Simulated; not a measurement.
# What HF and r²SCAN cost for AlGeHClF2

AlGeHClF2 has 6 atoms, and is taken here as neutral and with spin multiplicity 2. A run at the r²SCAN-D4/def2-SVP level (101 basis functions) finished in 3.9 s, on 2 threads of an Intel Xeon Platinum 8259CL (Cascade Lake).

Neighbour distances: Ge–Cl 2.11 Å, Al–Ge 2.65 Å, Al–F 1.65 to 1.70 Å, Al–H 1.52 Å. Single points, run with an electronic-structure code. Settings: unrestricted. Each run used 2 threads of an Intel Xeon Platinum 8259CL (Cascade Lake).

| Method | Basis | Energy (hartree) | Wall time | Notes |
| --- | --- | --- | --- | --- |
| r²SCAN-D4 | def2-SVP (101 functions) | −2979.29365 | 3.9 s | no search from other starts |
| HF | STO-3G (47 functions) | −2942.07853 | 1.2 s |  |

No cost ratio is given, since the runs differ in settings.

The r²SCAN-D4/def2-SVP run was launched with `dft run input.yaml --threads 2 --pin off --max-ram 4350MiB --events-out events.jsonl --progress --plain --runs-dir runs`.

Times are wall-clock times, each measured once on a shared host, where other jobs can slow it. The times of the program are those of a development build of December 2026. Unless noted, its times include a search for a lower state from other starts. The results hold for the settings shown, and need not be converged.
